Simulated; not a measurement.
C2H6OSiZn: results and run times by method

C2H6OSiZn (SMILES O[C]1([ZnH])C[SiH2]1) has 11 atoms, and is taken here as neutral and with spin multiplicity 1. A run at the CCSD(T)/def2-TZVPP level (283 basis functions) took 4.4 min, on 4 threads of an Arm Neoverse V2. Every run below took under five minutes.

Neighbour distances include: Zn–C 1.95 Å, Si–C 1.85 to 1.88 Å, C–O 1.42 Å, C–C 1.54 Å. Single points, computed with an electronic-structure code. Each one ran with 4 threads of an Arm Neoverse V2.

Method     Basis                       Energy (hartree)  Correlation energy (hartree)  HOMO–LUMO gap (eV)  Dipole (D)  Wall time  Notes
BLYP-D4    def2-TZVPP (283 functions)  −2223.97116       –                             3.76                –           2.5 s
revPBE-D4  def2-TZVPP (283 functions)  −2223.72695       –                             3.87                –           2.4 s
B97M-V     def2-TZVPP (283 functions)  −2223.47488       –                             4.09                –           12 s
r²SCAN-D4  def2-TZVPP (283 functions)  −2223.80121       –                             4.30                1.30        6.0 s      also forces
BHLYP-D4   def2-TZVPP (283 functions)  −2223.79569       –                             7.24                –           4.0 s
HSE06-D4   def2-TZVPP (283 functions)  −2223.36618       –                             4.88                –           4.2 s
PBE0-D4    def2-TZVPP (283 functions)  −2223.38312       –                             5.63                –           4.1 s
PBE-QIDH   def2-TZVPP (283 functions)  −2223.01793       –                             –                   –           7.5 s      17 frozen orbitals
MP2        def2-QZVPP (521 functions)  −2222.15784       −1.30541                      –                   –           26 s       17 frozen orbitals
RPA@PBE    def2-TZVPP (283 functions)  −2222.51654       −1.80865                      –                   –           6.5 s      17 frozen orbitals
CCSD(T)    def2-TZVPP (283 functions)  −2222.04695       −1.25193                      –                   –           4.4 min    17 frozen orbitals

On like hardware and at like settings, PBE-QIDH/def2-TZVPP took about 3.1 times as long as BLYP-D4/def2-TZVPP, RPA@PBE/def2-TZVPP about 2.7 times and CCSD(T)/def2-TZVPP about 110 times. No ratio to BLYP-D4/def2-TZVPP is drawn for r²SCAN-D4/def2-TZVPP or MP2/def2-QZVPP, since the runs differ in settings.

The CCSD(T)/def2-TZVPP run was launched with:
    dft run in.yaml --threads 4 --pin off --events-out ev --progress --plain --max-ram 10444MiB

Times are wall-clock times, each measured once on a shared host, where other jobs can slow it. The program was a development build of December 2026, and later builds may differ in speed. Unless noted, its times include a search for a lower state from other starts. Results belong to these settings; their convergence is not shown here.
